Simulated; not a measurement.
# How long does revPBE0 take for C10H22?

C10H22 has 32 atoms, and is taken here with a charge of +1 and with spin multiplicity 2. A run at the revPBE0/def2-TZVPP level (618 basis functions) needed 22 s, on one NVIDIA H100 GPU and 4 threads of an AMD EPYC 7R13 (Zen 3). Every run below took under a minute.

Neighbour distances: C–C 1.52 to 1.53 Å, C–H 1.09 to 1.10 Å. Single points with forces, computed with an electronic-structure code. Settings: unrestricted.

| Method | Basis | Energy (hartree) | Wall time | Hardware |
| --- | --- | --- | --- | --- |
| SVWN5 | 6-31G (134 functions) | −390.12999 | 12 s | 4 threads, AMD EPYC 7R13 (Zen 3) |
| revPBE0 | def2-TZVPP (618 functions) | −393.94433 | 22 s | 1 × NVIDIA H100 + 4 threads, AMD EPYC 7R13 (Zen 3) |

No cost ratio is given, since the runs differ in hardware and settings.

The revPBE0/def2-TZVPP run was launched with `dft run in.yaml --threads 4 --pin off --events-out ev --progress --plain --max-ram 41984MiB --backend cuda --devices 0, --max-vram 37GiB`.

Each time is the wall time of a single run on a shared host, where other jobs can slow it. Other jobs may have used the GPU too. The program was a development build of December 2026, and later builds may differ in speed. Unless noted, its times include a search for a lower state from other starts. Results belong to these settings; their convergence is not shown here.
